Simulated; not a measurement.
# Timings for CH7AlSn: PBE0 and CCSD(T)

CH7AlSn has 10 atoms, and is taken here as neutral and with spin multiplicity 1. A run at the CCSD(T)/def2-TZVP level (160 basis functions) finished in 31 s, on 2 threads of an Intel Xeon at 2.7 GHz. Every run below took under a minute.

Neighbour distances include: Al–Sn 2.66 Å, Al–C 1.96 Å, Sn–H 1.74 to 2.04 Å, Al–H 1.58 to 1.75 Å. Single points, computed with an electronic-structure code. Settings: core potential. Each run used 2 threads of an Intel Xeon at 2.7 GHz.

| Method | Basis | Energy (hartree) | Correlation energy (hartree) | HOMO–LUMO gap (eV) | Dipole (D) | Wall time | Notes |
| --- | --- | --- | --- | --- | --- | --- | --- |
| PBE0 | def2-TZVPD (199 functions) | −498.87513 | – | 4.83 | 0.88 | 6.9 s | also forces |
| CCSD(T) | def2-TZVP (160 functions) | −497.84343 | −0.64429 | – | – | 31 s | 10 frozen orbitals |

No ratio is drawn from the two times, since the runs differ in settings.

The CCSD(T)/def2-TZVP run was launched with `dft run input.yaml --threads 2 --pin off --max-ram 4350MiB --events-out events.jsonl --progress --plain --runs-dir runs`.

Each time is the wall time of a single run on a shared host, where other jobs can slow it. The times of the program are those of a development build of December 2026. Unless noted, its times include a search for a lower state from other starts. Results belong to these settings; their convergence is not shown here.
